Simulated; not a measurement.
# C5H5ClO2S: results and run times by method

C5H5ClO2S (SMILES CS(=O)c1ccc(Cl)o1) has 14 atoms, and is taken here as neutral and with spin multiplicity 1. A run at the CCSD(T)/def2-SVP level (159 basis functions) finished in 75 s, on 4 threads of an Arm Neoverse V1. Every run below took under five minutes.

Neighbour distances include: S–O 1.51 Å, C–Cl 1.71 Å, C–S 1.80 to 1.84 Å, C–O 1.36 Å. Single points, computed with an electronic-structure code. Each one ran with 4 threads of an Arm Neoverse V1.

| Method | Basis | Energy (hartree) | Correlation energy (hartree) | Wall time | Notes |
| --- | --- | --- | --- | --- | --- |
| MP2 | def2-TZVPP (371 functions) | −1200.71407 | −1.64103 | 18 s | 17 frozen orbitals |
| CCSD(T) | def2-SVP (159 functions) | −1199.74877 | −1.40166 | 75 s | 17 frozen orbitals |

No ratio is drawn from the two times, since the runs differ in settings.

Another geometry was used too. Neighbour distances include: S–O 1.46 Å, C–Cl 1.70 Å, C–S 1.81 to 1.85 Å, C–O 1.35 to 1.36 Å. Single point, run with an electronic-structure code. Settings: def2-SVP (159 functions); no search from other starts. r²SCAN-D4 took 3.0 s on 4 threads of an Arm Neoverse V1. Result: energy −1201.52608 hartree.

The CCSD(T)/def2-SVP run was launched with `dft run input.yaml --threads 4 --pin off --max-ram 7830MiB --events-out events.jsonl --progress --plain --runs-dir runs`.

Times are wall-clock times, each measured once on a shared host, where other jobs can slow it. The program was a development build of December 2026, and later builds may differ in speed. Unless noted, its times include a search for a lower state from other starts. Results belong to these settings; their convergence is not shown here.
